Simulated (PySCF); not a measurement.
# How long does B97-2 take for C3H2NO2?

C3H2NO2 (SMILES O=C=O.[CH2]C#N) has 8 atoms, and is taken here as neutral and with spin multiplicity 2. A run at the B97-2/def2-TZVP level (198 basis functions) finished in 21 s in PySCF, on 1 thread of an Intel Xeon Platinum 8259CL (Cascade Lake). Every run below took under a minute.

Neighbour distances: C–O 1.16 Å, C–N 1.17 Å, C–C 1.38 Å, C–H 1.09 Å. No bond of normal length joins CO2 and C2H2N, which come within 2.93 Å. Single points, run with PySCF 2.14.0 (with in-house routines). Settings: def2-TZVP (198 functions); unrestricted; density fitting. Each run used 1 thread of an Intel Xeon Platinum 8259CL (Cascade Lake).

| Method | Energy (hartree) | Dipole (D) | Wall time |
| --- | --- | --- | --- |
| B97-2 | −320.69774 | 3.80 | 21 s |
| M06-2X | −320.68370 | 3.98 | 40 s |

No ratio is drawn from the two times, since the runs differ in settings.

Each time is the wall time of a single run on a shared host, where other jobs can slow it. Results belong to these settings; their convergence is not shown here.
